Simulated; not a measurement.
# How long does r²SCAN take for Cu3AsTe3?

The system is a crystal of composition Cu3AsTe3. A run at the r²SCAN level (7 atoms, 8×8×8 k mesh) took 2.8 min, on 1 thread of an Arm Neoverse V1.

Cell: 7 atoms, space group Immm, edges of 6.426 Å, angles of 130.8°, 130° and 72.8°, 21.50 Å³ per atom. Single points with forces and stress, run with an electronic-structure code. Settings: an 8×8×8 k mesh; no spin polarisation. Hardware for each run: 1 thread of an Arm Neoverse V1.
- PBE (plane waves to 420 eV with PAW; also DOS, populations and fields on a grid): 3.6 min; no gap, pressure 0.0 GPa, largest force 0.005 eV/Å
- r²SCAN (plane waves to 500 eV with PAW): 2.8 min; no gap, pressure −1.4 GPa, largest force 0.110 eV/Å

No cost ratio is given, since the runs differ in settings.

The r²SCAN run was launched with `dft run input.yaml --threads 1 --pin off --max-ram 2560MiB --backend cpu --events-out ev --progress --plain --runs-dir out`.

Each time is the wall time of a single run on a host shared with other jobs, which makes it rough. The program was a development build of December 2026, and later builds may differ in speed. The results hold for the settings shown, and need not be converged.
